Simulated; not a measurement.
# The cost of calculations on CrN3H6

CrN3H6 has 10 atoms, and is taken here as neutral and with spin multiplicity 4, which need not be its ground state. A run at the CCSD(T)/def2-TZVP level (174 basis functions) needed 90 s, on 4 threads of an Intel Xeon 6975P-C (Granite Rapids), building on an earlier run.

Neighbour distances: Cr–N 1.83 Å, N–H 1.02 Å. Single points, run with an electronic-structure code. Settings: unrestricted; no search from other starts; started from an earlier run. Each run used 4 threads of an Intel Xeon 6975P-C (Granite Rapids).

| Method | Basis | Energy (hartree) | Correlation energy (hartree) | Wall time | Notes |
| --- | --- | --- | --- | --- | --- |
| BLYP-D4 | def2-TZVP (174 functions) | −1212.47869 | – | 1.9 s |  |
| PBE-D4 | def2-TZVP (174 functions) | −1212.05230 | – | 1.9 s | also forces |
| r²SCAN-D4 | def2-TZVP (174 functions) | −1212.35491 | – | 3.2 s | also forces |
| HF | 6-31G (66 functions) | −1210.01572 | – | 0.55 s |  |
| BHLYP-D4 | def2-TZVP (174 functions) | −1212.30900 | – | 4.4 s |  |
| PBE0-D4 | def2-TZVP (174 functions) | −1212.05452 | – | 2.5 s |  |
| ωB97X-V | def2-TZVP (174 functions) | −1212.25157 | – | 7.0 s |  |
| B2PLYP | def2-TZVP (174 functions) | −1212.12187 | – | 4.3 s | 8 frozen orbitals |
| RPA@PBE | def2-TZVP (174 functions) | −1211.80056 | −1.68804 | 4.3 s | 8 frozen orbitals |
| CCSD(T) | def2-TZVP (174 functions) | −1211.36109 | −1.13119 | 90 s | 8 frozen orbitals |

No ratio to PBE-D4/def2-TZVP is drawn for the higher levels, because of different settings or a start from an earlier run.

The CCSD(T)/def2-TZVP run was launched with `dft run in.yaml --threads 4 --pin off --events-out ev --progress --plain --max-ram 8704MiB`.

Each time is the wall time of a single run on a shared host, where other jobs can slow it. The times of the program are those of a development build of December 2026. The results hold for the settings shown, and need not be converged.
